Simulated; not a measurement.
The cost of calculations on CH3CaMgS

CH3CaMgS has 7 atoms, and is taken here with a charge of −1 and with spin multiplicity 3, which need not be its ground state. A run at the PBE0/def2-TZVPD level (181 basis functions) needed 23 s, on 2 threads of an Arm Neoverse V2.

Neighbour distances include: Ca–S 2.64 Å, Ca–Mg 3.87 Å, Mg–S 2.28 Å, Mg–C 2.12 Å. Single point, computed with an electronic-structure code. Settings: def2-TZVPD (181 functions); unrestricted. PBE0 took 23 s on 2 threads of an Arm Neoverse V2. Result: energy −1315.40788 hartree.

Another geometry was used too. Neighbour distances include: Ca–S 2.58 Å, Ca–Mg 2.80 Å, Mg–S 2.37 Å, Mg–C 2.18 Å. Single point, run with an electronic-structure code. Settings: def2-SVPD (119 functions); unrestricted; no search from other starts. r²SCAN-D4 took 5.1 s on 2 threads of an Arm Neoverse V2. Result: energy −1315.43239 hartree.

The PBE0/def2-TZVPD run was launched with:
    dft run input.yaml --threads 2 --pin off --max-ram 4350MiB --events-out events.jsonl --progress --plain --runs-dir runs

Times are wall-clock times, each measured once on a host shared with other jobs, which makes it rough. The program was a development build of December 2026, and later builds may differ in speed. Unless noted, its times include a search for a lower state from other starts. Results belong to these settings; their convergence is not shown here.
